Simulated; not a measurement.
# Timings for NaAlH2O2: PBE, CCSD(T) and more

NaAlH2O2 has 6 atoms, and is taken here as neutral and with spin multiplicity 1. A run at the CCSD(T)/def2-TZVPP level (164 basis functions) needed 38 s, on 2 threads of an Arm Neoverse V1.

Neighbour distances include: Na–Al 3.49 Å, Al–O 1.65 to 1.73 Å, Na–O 2.00 Å, Al–H 1.60 Å. Single points, computed with an electronic-structure code. Settings: def2-TZVPP (164 functions). Each one ran with 2 threads of an Arm Neoverse V1.
- PBE-D4: 1.8 s; energy −556.17116 hartree
- r²SCAN-D4: 3.9 s; energy −556.45556 hartree
- B3LYP-D4: 3.0 s; energy −556.62853 hartree
- PBE0-D4: 2.4 s; energy −556.20290 hartree, HOMO–LUMO gap 4.73 eV
- ωB97M-V: 10 s; energy −556.51038 hartree
- CCSD(T) (8 frozen orbitals): 38 s; energy −555.64466 hartree, correlation energy −0.77688 hartree

At the same numerical settings on the same kind of machine, r²SCAN-D4 took about 2.2 times as long as PBE-D4, ωB97M-V about 5.7 times and CCSD(T) about 22 times.

The CCSD(T) run was launched with `dft run in.yaml --threads 2 --pin off --events-out ev --progress --plain --max-ram 4352MiB`.

Times are wall-clock times, each measured once on a host shared with other jobs, which makes it rough. The program was a development build of December 2026, and later builds may differ in speed. Unless noted, its times include a search for a lower state from other starts. Results belong to these settings; their convergence is not shown here.
